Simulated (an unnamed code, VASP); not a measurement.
# LiMnO2 at 2 levels of theory: results, times and hardware

The system is a crystal of composition LiMnO2. A relaxation of cell and atoms at the r²SCAN level (8 atoms, 7×3×4 k mesh) took 2.6 min in the unnamed code, on 1 thread of an Intel Xeon 6975P-C (Granite Rapids).

Starting cell: 8 atoms, space group Pmmn, edges of 2.699, 5.984 and 4.518 Å, angles of 90°, 9.12 Å³ per atom. Relaxation of cell and atoms, computed with the unnamed code. Settings: plane waves to 500 eV with PAW; a 7×3×4 k mesh; spin-polarised. r²SCAN took 2.6 min on 1 thread of an Intel Xeon 6975P-C (Granite Rapids). Result: relaxed volume 9.25 Å³/atom, gap 1.30 eV.

Another cell: 8 atoms, space group Pmmn, edges of 2.805, 4.572 and 5.757 Å, angles of 90°, 9.23 Å³ per atom. Single point with forces, stress, populations and fields on a grid, run with VASP 6.6.1. Settings: plane waves to 750 eV with PAW (Li_sv, Mn_pv, O); an 8×5×4 k mesh; spin-polarised; PBEsol+U (U = 4 eV on Mn). Result: gap 1.17 eV, pressure 2.1 GPa, largest force 0.460 eV/Å, net moment 8.00 μB.

The r²SCAN run was launched with `dft run input.yaml --threads 1 --pin off --max-ram 2560MiB --backend cpu --events-out ev --progress --plain --runs-dir out`.

Times are wall-clock times, each measured once on a host shared with other jobs, which makes it rough. The times of the unnamed code are those of a development build of December 2026. With spin, its times can include a search for a lower state. Gaps are read on the k mesh, which can miss the band edges. The results hold for the settings shown, and need not be converged.
